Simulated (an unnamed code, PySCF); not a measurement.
The cost of calculations on C4H8O

C4H8O (SMILES C=C(O)CC) has 13 atoms, and is taken here as neutral and with spin multiplicity 1. A run at the CCSD(T)/def2-TZVPP level (267 basis functions) took 3.0 min in the unnamed code, on 4 threads of an AMD EPYC 7R43 (Zen 3).

Neighbour distances: C–O 1.36 Å, C–C 1.33 to 1.52 Å, O–H 0.96 Å, C–H 1.08 to 1.10 Å. Single points, computed with the unnamed code. Hardware for each run: 4 threads of an AMD EPYC 7R43 (Zen 3).

Method      Basis                       Energy (hartree)  Correlation energy (hartree)  HOMO–LUMO gap (eV)  Dipole (D)  Wall time  Notes
LDA         def2-TZVPP (267 functions)  −230.51680        –                             5.18                –           3.0 s
revPBE-D4   def2-TZVPP (267 functions)  −232.49695        –                             5.23                –           2.6 s
B97M-V      def2-TZVPP (267 functions)  −232.52248        –                             5.76                –           8.5 s
r²SCAN-D4   def2-TZVPP (267 functions)  −232.40640        –                             5.72                0.44        7.0 s      also forces
HSE06-D4    def2-TZVPP (267 functions)  −232.25849        –                             6.62                –           3.4 s
PBE0-D4     def2-TZVPP (267 functions)  −232.27217        –                             7.40                –           3.2 s
r²SCANh-D4  def2-TZVPP (267 functions)  −232.39581        –                             6.53                –           6.5 s
PBE-QIDH    def2-TZVPP (267 functions)  −232.23169        –                             –                   –           6.0 s      5 frozen orbitals
MP2         def2-QZVPP (525 functions)  −232.05675        −0.97814                      –                   –           33 s       5 frozen orbitals
RPA@PBE     def2-TZVPP (267 functions)  −232.51163        −1.49376                      –                   –           6.0 s      5 frozen orbitals
CCSD(T)     def2-TZVPP (267 functions)  −232.06322        −0.99534                      –                   –           3.0 min    5 frozen orbitals

With matching settings and hardware, PBE-QIDH/def2-TZVPP took about 2.0 times as long as LDA/def2-TZVPP, RPA@PBE/def2-TZVPP about 2.0 times and CCSD(T)/def2-TZVPP about 59 times. No ratio to LDA/def2-TZVPP is drawn for r²SCAN-D4/def2-TZVPP or MP2/def2-QZVPP, since the runs differ in settings.

Another geometry was used too. Neighbour distances: C–O 1.35 Å, C–C 1.34 to 1.53 Å, O–H 0.96 Å, C–H 1.09 to 1.10 Å. Single points, run with PySCF 2.14.0 (with in-house routines). Settings: def2-TZVP (203 functions); density fitting. Each run used 1 thread of an AMD EPYC 7B13 (Zen 3).

Method         Energy (hartree)  HOMO–LUMO gap (eV)  Dipole (D)
PBE-D3(BJ)     −232.24654        5.16                0.49
r²SCAN-D3(BJ)  −232.40218        5.65                0.46
PBE0-D3(BJ)    −232.26859        7.34                0.50

The CCSD(T)/def2-TZVPP run was launched with:
    dft run in.yaml --threads 4 --pin off --events-out ev --progress --plain --max-ram 10444MiB

Each time is the wall time of a single run on a host shared with other jobs, which makes it rough. The times of the unnamed code are those of a development build of December 2026. Unless noted, its times include a search for a lower state from other starts. Results belong to these settings; their convergence is not shown here.
